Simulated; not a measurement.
# The cost of calculations on C4H7FO2

C4H7FO2 (SMILES CC1OCOC1F) has 14 atoms, and is taken here as neutral and with spin multiplicity 1. A run at the r²SCAN-D4/def2-SVP level (133 basis functions) needed 1.7 s, on 4 threads of an Arm Neoverse V1. Every run below took under ten seconds.

Neighbour distances: C–F 1.38 Å, C–O 1.37 to 1.42 Å, C–C 1.52 to 1.55 Å, C–H 1.09 to 1.11 Å. Single points, computed with an electronic-structure code. Hardware for each run: 4 threads of an Arm Neoverse V1.

| Method | Basis | Energy (hartree) | Wall time | Notes |
| --- | --- | --- | --- | --- |
| r²SCAN-D4 | def2-SVP (133 functions) | −406.39887 | 1.7 s | no search from other starts |
| HF | STO-3G (42 functions) | −399.45015 | 0.18 s |  |

No ratio is drawn from the two times, since the runs differ in settings.

The r²SCAN-D4/def2-SVP run was launched with `dft run input.yaml --threads 4 --pin off --max-ram 7830MiB --events-out events.jsonl --progress --plain --runs-dir runs`.

Each time is the wall time of a single run on a host shared with other jobs, which makes it rough. The times of the program are those of a development build of December 2026. Unless noted, its times include a search for a lower state from other starts. The results hold for the settings shown, and need not be converged.
